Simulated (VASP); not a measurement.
What PBEsol and r²SCAN cost for Mo3Ir12S6

The system is an interface cell of composition Mo3Ir12S6. A run at the r²SCAN level (21 atoms, 9×9×1 k mesh) took 3.5 h in VASP, with 1 MPI rank on an Intel Xeon.

Cell: 21 atoms, edges of 5.413, 5.413 and 24.422 Å, angles of 90°, 90° and 120°. Single point with forces and stress, run with VASP 6.6.1. Settings: plane waves to 400 eV with PAW (Ir, Mo_sv, S); a 6×6×1 k mesh; no spin polarisation. PBEsol-D4 took 31 min with 1 MPI rank on an AMD EPYC (Zen 5). Result: no gap, largest force 0.119 eV/Å.

Another structure of this composition: 21 atoms, edges of 5.514, 5.514 and 24.460 Å, angles of 90°, 90° and 120°. Single point with forces, stress and fields on a grid, run with VASP 6.6.1. Settings: plane waves to 440 eV with PAW (Ir, Mo_sv, S); a 9×9×1 k mesh; no spin polarisation. r²SCAN took 3.5 h with 1 MPI rank on an Intel Xeon. Result: no gap, largest force 0.154 eV/Å.

The time of r²SCAN includes a first step with PBE, which took 93 min.

Each step of the r²SCAN run was launched with:
    mpirun -np 1 vasp_std > vasp.out

Each time is the wall time of a single run on a host shared with other jobs, which makes it rough. The results hold for the settings shown, and need not be converged.
